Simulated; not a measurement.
Timings for K3: PBE, CCSD(T) and more

K3 has 3 atoms, and is taken here as neutral and with spin multiplicity 2. A run at the CCSD(T)/def2-TZVPP level (99 basis functions) finished in 7.0 s, on 4 threads of an Arm Neoverse V1, building on an earlier run. Every run below took under a minute.

Neighbour distances: K–K 4.17 Å. Single points, run with an electronic-structure code. Settings: unrestricted; no search from other starts; started from an earlier run. Each one ran with 4 threads of an Arm Neoverse V1.

Method   Basis                      Energy (hartree)  Correlation energy (hartree)  Dipole (D)  Wall time  Notes
PBE      def2-TZVP (99 functions)   −1799.10538       –                             –           2.1 s
revPBE   def2-TZVP (99 functions)   −1799.45502       –                             –           2.6 s
r²SCAN   def2-TZVP (99 functions)   −1799.63826       –                             0.39        16 s       also forces
B3LYP    def2-TZVP (99 functions)   −1799.80076       –                             –           3.6 s
HSE06    def2-TZVP (99 functions)   −1799.22239       –                             –           4.4 s
ωB97M-V  def2-TZVP (99 functions)   −1799.66722       –                             –           20 s
MP2      def2-TZVP (99 functions)   −1797.94877       −0.48832                      –           1.1 s      15 frozen orbitals
RPA@PBE  def2-TZVP (99 functions)   −1798.23662       −0.79538                      –           2.8 s      15 frozen orbitals
CCSD(T)  def2-TZVPP (99 functions)  −1798.00469       −0.54424                      –           7.0 s      15 frozen orbitals

No ratio to PBE/def2-TZVP is drawn for the higher levels, because of different settings or a start from an earlier run. ⟨S²⟩ of the unrestricted determinant reaches 1.24, against 0.75 for a pure spin state. The T1 diagnostic reaches 0.058, so coupled cluster is less dependable here than usual.

The CCSD(T)/def2-TZVPP run was launched with:
    dft run in.yaml --threads 4 --pin off --events-out ev --progress --plain --max-ram 3916MiB

Each time is the wall time of a single run on a shared host, where other jobs can slow it. The times of the program are those of a development build of December 2026. The results hold for the settings shown, and need not be converged.
